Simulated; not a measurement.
# What PBE and HSE06 cost for FeIn15P16

The system is a supercell of composition FeIn15P16 with a charge of +1 per cell. A run at the HSE06 level (32 atoms, 1×1×1 shifted k mesh) finished in 68 s, on one NVIDIA H100 GPU and 2 threads of an AMD EPYC 7R13 (Zen 3), building on an earlier run. Every run below took under five minutes.

Cell: 32 atoms, edges of 10.233 Å, angles of 109.5°, 25.78 Å³ per atom. Single points with forces, computed with an electronic-structure code. Settings: a 1×1×1 shifted k mesh; spin-polarised; total moment held. Each run used one NVIDIA H100 GPU and 2 threads of an AMD EPYC 7R13 (Zen 3).
- PBE (plane waves to 550 eV with PAW (an earlier set)): 4.1 s; no gap, largest force 0.013 eV/Å, net moment 2.00 μB
- r²SCAN (plane waves to 500 eV with PAW (an earlier set)): 15 s; gap 0.24 eV, largest force 0.443 eV/Å, net moment 2.00 μB
- HSE06 (plane waves to 420 eV with PAW (an earlier set); started from an earlier run; also populations, field gradients and analysis of states): 68 s; largest force 1.095 eV/Å

No ratio to PBE is drawn for r²SCAN or HSE06, since the runs differ in settings. At one k point in this cell, the results of HSE06 may be off.

Each time is the wall time of a single run on a host shared with other jobs, which makes it rough. Other jobs may have used the GPU too. The program was a development build of December 2026, and later builds may differ in speed. With spin, its times can include a search for a lower state. Gaps lie between the cell's highest filled and lowest empty level on the k mesh. The 1×1×1 mesh is coarse, and a denser one would cost more. Some runs may not have reached the lowest state. Results belong to these settings; their convergence is not shown here.
